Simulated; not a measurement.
# What revPBE and B3LYP cost for C2H10N2Si2

C2H10N2Si2 (SMILES NC(=C[SiH3])N[SiH3]) has 16 atoms, and is taken here as neutral and with spin multiplicity 1. A geometry optimisation at the B3LYP-D4/cc-pVDZ level (142 basis functions) needed 52 s, on 2 threads of an Intel Xeon Platinum 8488C (Sapphire Rapids). Every run below took under a minute.

Neighbour distances at the start include: Si–N 1.71 Å, Si–C 1.90 Å, C–N 1.36 to 1.37 Å, C–C 1.32 Å. Geometry optimisations, run with an electronic-structure code.
- revPBE-D4 (def2-SVP, 142 functions): 18 s on 2 threads of an AMD EPYC 9R45 (Zen 5); energy −770.25763 hartree, dipole 2.90 D
- B3LYP-D4 (cc-pVDZ, 142 functions): 52 s on 2 threads of an Intel Xeon Platinum 8488C (Sapphire Rapids); energy −770.78007 hartree, dipole 2.68 D

No ratio is drawn from the two times, since the runs differ in hardware and settings.

The B3LYP-D4/cc-pVDZ run was launched with `dft run input.yaml --threads 2 --pin off --max-ram 3072MiB --backend cpu --events-out ev --progress --plain --runs-dir out`.

Each time is the wall time of a single run on a shared host, where other jobs can slow it. The program was a development build of December 2026, and later builds may differ in speed. Unless noted, its times include a search for a lower state from other starts. The results hold for the settings shown, and need not be converged.
